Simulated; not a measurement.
# C3H5NSi: results and run times by method

C3H5NSi has 10 atoms, and is taken here with a charge of −1 and with spin multiplicity 2. A run at the HSE06/aug-cc-pVTZ level (349 basis functions) took 4.7 min, on 2 threads of an Arm Neoverse V1. Every run below took under five minutes.

Neighbour distances include: Si–C 1.84 Å, C–N 1.28 to 1.44 Å, C–C 1.32 to 1.39 Å, Si–H 1.49 Å. Single points, run with an electronic-structure code. Settings: unrestricted. Each run used 2 threads of an Arm Neoverse V1.

| Method | Basis | Energy (hartree) | Wall time | Notes |
| --- | --- | --- | --- | --- |
| BHLYP | cc-pVDZ (99 functions) | −461.31520 | 4.0 s | also forces |
| HSE06 | aug-cc-pVTZ (349 functions) | −461.17600 | 4.7 min |  |

No cost ratio is given, since the runs differ in settings.

The HSE06/aug-cc-pVTZ run was launched with `dft run in.yaml --threads 2 --pin off --events-out ev --progress --plain --max-ram 4352MiB`.

Times are wall-clock times, each measured once on a shared host, where other jobs can slow it. The times of the program are those of a development build of December 2026. Unless noted, its times include a search for a lower state from other starts. The results hold for the settings shown, and need not be converged.
